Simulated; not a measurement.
# What LDA and CCSD(T) cost for C2H6AlF

C2H6AlF has 10 atoms, and is taken here as neutral and with spin multiplicity 1. A run at the CCSD(T)/def2-TZVPP level (219 basis functions) needed 94 s, on 2 threads of an Arm Neoverse V1. Every run below took under five minutes.

Neighbour distances: Al–F 1.67 Å, C–C 1.34 Å, Al–H 1.59 Å, C–H 1.08 to 1.09 Å. No bond of normal length joins AlH2F and C2H4, which come within 2.50 Å. Single points, run with an electronic-structure code. Hardware for each run: 2 threads of an Arm Neoverse V1.

| Method | Basis | Energy (hartree) | Correlation energy (hartree) | HOMO–LUMO gap (eV) | Dipole (D) | Wall time | Notes |
| --- | --- | --- | --- | --- | --- | --- | --- |
| LDA | def2-TZVPP (219 functions) | −419.74758 | – | 4.25 | – | 1.6 s |  |
| revPBE-D4 | def2-TZVPP (219 functions) | −422.11926 | – | 4.41 | – | 2.6 s |  |
| B97M-V | def2-TZVPP (219 functions) | −422.12871 | – | 4.98 | – | 13 s |  |
| r²SCAN-D4 | def2-TZVPP (219 functions) | −422.09726 | – | 4.87 | 3.31 | 6.0 s | also forces |
| BHLYP-D4 | def2-TZVPP (219 functions) | −422.13901 | – | 9.03 | – | 3.6 s |  |
| HSE06-D4 | def2-TZVPP (219 functions) | −421.88911 | – | 5.86 | – | 3.5 s |  |
| PBE0-D4 | def2-TZVPP (219 functions) | −421.90502 | – | 6.65 | – | 3.3 s |  |
| B2PLYP | def2-TZVPP (219 functions) | −421.97044 | – | – | – | 6.5 s | 8 frozen orbitals |
| MP2 | def2-QZVPP (421 functions) | −421.46207 | −0.73315 | – | – | 27 s | 8 frozen orbitals |
| RPA@PBE | def2-TZVPP (219 functions) | −421.80087 | −1.13709 | – | – | 6.0 s | 8 frozen orbitals |
| CCSD(T) | def2-TZVPP (219 functions) | −421.45510 | −0.74248 | – | – | 94 s | 8 frozen orbitals |

At the same numerical settings on the same kind of machine, B2PLYP/def2-TZVPP took about 4.1 times as long as LDA/def2-TZVPP, RPA@PBE/def2-TZVPP about 3.8 times and CCSD(T)/def2-TZVPP about 58 times. No ratio to LDA/def2-TZVPP is drawn for r²SCAN-D4/def2-TZVPP or MP2/def2-QZVPP, since the runs differ in settings.

The CCSD(T)/def2-TZVPP run was launched with `dft run in.yaml --threads 2 --pin off --events-out ev --progress --plain --max-ram 4352MiB`.

Each time is the wall time of a single run on a shared host, where other jobs can slow it. The program was a development build of December 2026, and later builds may differ in speed. Unless noted, its times include a search for a lower state from other starts. Results belong to these settings; their convergence is not shown here.
